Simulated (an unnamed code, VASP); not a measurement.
# Timings for InAl: PBE, B3LYP and more

The system is a crystal of composition InAl. A run at the B3LYP level (2 atoms, 5×5×3 k mesh) needed 7.9 s in the unnamed code, on one NVIDIA H100 GPU and 2 threads of an AMD EPYC 7R13 (Zen 3).

Cell: 2 atoms, space group P6/mmm, edges of 3.054, 3.054 and 5.828 Å, angles of 90°, 90° and 120°, 23.54 Å³ per atom. Single points with forces and stress, computed with the unnamed code. Settings: no spin polarisation.

| Method | Basis | k mesh | Gap (eV) | Pressure (GPa) | Wall time | Hardware | Notes |
| --- | --- | --- | --- | --- | --- | --- | --- |
| PBE | PAW, 420 eV | 6×6×3 | none | 0.1 | 1.8 s | 2 threads, Arm Neoverse V1 | also bands on a path |
| r²SCAN | PAW, 500 eV | 6×6×3 | none | −1.5 | 3.5 s | 2 threads, Arm Neoverse V1 | also bands on a path |
| HF | PAW, 420 eV | 5×5×3 | – | 3.0 | 12 s | 2 threads, Arm Neoverse V2 | also fields on a grid |
| B3LYP | PAW, 420 eV | 5×5×3 | none | 0.8 | 7.9 s | 1 × NVIDIA H100 + 2 threads, AMD EPYC 7R13 (Zen 3) |  |
| PBE0 | PAW, 420 eV | 5×5×3 | none | −2.4 | 8.0 s | 1 × NVIDIA H100 + 2 threads, AMD EPYC 7R13 (Zen 3) |  |
| PBEsol0 | PAW, 420 eV | 5×5×3 | none | −4.0 | 12 s | 1 × NVIDIA H100 + 2 threads, AMD EPYC 7R13 (Zen 3) |  |

No ratio to PBE is drawn for the higher levels, since the runs differ in hardware or settings.

The starting cell is the same as above. Relaxations of cell and atoms, computed with VASP 6.6.1. Settings: plane waves to 600 eV with PAW (Al, In_d); a 5×5×3 k mesh; no spin polarisation. Each one ran with 1 MPI rank on an Intel Xeon Platinum 8488C (Sapphire Rapids).

| Method | Relaxed volume (Å³/atom) | Gap (eV) |
| --- | --- | --- |
| HF | 26.06 | none |
| PBE0 | 22.51 | none |

Each step of the PBE0 (VASP) run was launched with `mpirun -np 1 vasp_std > vasp.out`.

Each time is the wall time of a single run on a host shared with other jobs, which makes it rough. Other jobs may have used the GPU too. The times of the unnamed code are those of a development build of December 2026. The 5×5×3 mesh is coarse, and a denser one would cost more. Results belong to these settings; their convergence is not shown here.
